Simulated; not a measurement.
# How long does r²SCAN take for CH5Cl2FGeSi?

CH5Cl2FGeSi (SMILES [CH3][Ge]([F])([Cl])[SiH2]Cl) has 11 atoms, and is taken here as neutral and with spin multiplicity 1. A run at the r²SCAN-D4/def2-SVP level (139 basis functions) took 1.9 s, on 2 threads of an AMD EPYC 9R45 (Zen 5).

Neighbour distances include: Ge–Cl 2.13 Å, Ge–Si 2.40 Å, Ge–F 1.81 Å, Ge–C 2.00 Å. Single points, computed with an electronic-structure code. Hardware for each run: 2 threads of an AMD EPYC 9R45 (Zen 5).
- r²SCAN-D4 (def2-SVP, 139 functions; no search from other starts): 1.9 s; energy −3427.09095 hartree
- HF (STO-3G, 60 functions): 0.36 s; energy −3385.03480 hartree

No ratio is drawn from the two times, since the runs differ in settings.

The r²SCAN-D4/def2-SVP run was launched with `dft run input.yaml --threads 2 --pin off --max-ram 4350MiB --events-out events.jsonl --progress --plain --runs-dir runs`.

Times are wall-clock times, each measured once on a host shared with other jobs, which makes it rough. The program was a development build of December 2026, and later builds may differ in speed. Unless noted, its times include a search for a lower state from other starts. Results belong to these settings; their convergence is not shown here.
